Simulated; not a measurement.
Timings for Mo: PBE, r²SCAN and more

The system is a periodic cell of composition Mo. A run at the r²SCAN level (32 atoms, 2×2×2 k mesh) took 6.7 s, on 8 threads of an Intel Xeon Platinum 8259CL (Cascade Lake). Every run below took under a minute.

Cell: 32 atoms, space group Im-3m, edges of 8.942 Å, angles of 60°, 15.80 Å³ per atom. Single points with forces and stress, computed with an electronic-structure code. Settings: a 2×2×2 k mesh; no spin polarisation.

Method  Basis                         Gap (eV)  Pressure (GPa)  Wall time  Hardware
LDA     PAW (an earlier set), 420 eV  0.26      −11.6           3.9 s      8 threads, Intel Xeon Platinum 8259CL (Cascade Lake)
PBE     PAW (an earlier set), 420 eV  0.30      0.9             3.6 s      8 threads, Intel Xeon Platinum 8259CL (Cascade Lake)
r²SCAN  PAW (an earlier set), 500 eV  0.46      −1.7            6.7 s      8 threads, Intel Xeon Platinum 8259CL (Cascade Lake)
r²SCAN  PAW (an earlier set), 500 eV  0.46      −1.7            11 s       1 × NVIDIA H100 + 2 threads, AMD EPYC 7R13 (Zen 3)

No ratio to PBE is drawn for r²SCAN (CPU) or r²SCAN (GPU), since the runs differ in hardware or settings.

The r²SCAN (CPU) run was launched with:
    dft run input.yaml --threads 8 --pin off --max-ram 18841MiB --backend cpu --events-out ev --progress --plain --runs-dir out

Times are wall-clock times, each measured once on a host shared with other jobs, which makes it rough. Other jobs may have used the GPU too. The times of the program are those of a development build of December 2026. Gaps are read on the k mesh, which can miss the band edges. Results belong to these settings; their convergence is not shown here.
